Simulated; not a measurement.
# Timings for C2H2Ga2: r²SCAN, CCSD(T) and more

C2H2Ga2 has 6 atoms, and is taken here as neutral and with spin multiplicity 1. A run at the CCSD(T)/def2-SVP level (102 basis functions) needed 9.6 s, on 2 threads of an Arm Neoverse V1. Every run below took under ten seconds.

Neighbour distances: Ga–C 2.03 Å, C–C 1.36 Å, C–H 1.11 Å. Single points, run with an electronic-structure code. Each run used 2 threads of an Arm Neoverse V1.
- PBE0 (def2-TZVPD, 200 functions; also forces): 9.0 s; energy −3926.48698 hartree, HOMO–LUMO gap 3.70 eV
- MP2 (def2-TZVPP, 186 functions; 20 frozen orbitals): 5.7 s; energy −3924.08862 hartree, correlation energy −0.72248 hartree
- CCSD(T) (def2-SVP, 102 functions; 20 frozen orbitals): 9.6 s; energy −3923.46706 hartree, correlation energy −0.68507 hartree

No ratio to PBE0/def2-TZVPD is drawn for MP2/def2-TZVPP or CCSD(T)/def2-SVP, since the runs differ in settings.

Another geometry was used too. Neighbour distances: Ga–C 2.09 Å, C–C 1.37 Å, C–H 1.12 Å. Single point, run with an electronic-structure code. Settings: def2-SVP (102 functions); no search from other starts. r²SCAN-D4 took 2.1 s on 2 threads of an Arm Neoverse V1. Result: energy −3926.44143 hartree.

The CCSD(T)/def2-SVP run was launched with `dft run input.yaml --threads 2 --pin off --max-ram 4350MiB --events-out events.jsonl --progress --plain --runs-dir runs`.

Times are wall-clock times, each measured once on a host shared with other jobs, which makes it rough. The times of the program are those of a development build of December 2026. Unless noted, its times include a search for a lower state from other starts. Results belong to these settings; their convergence is not shown here.
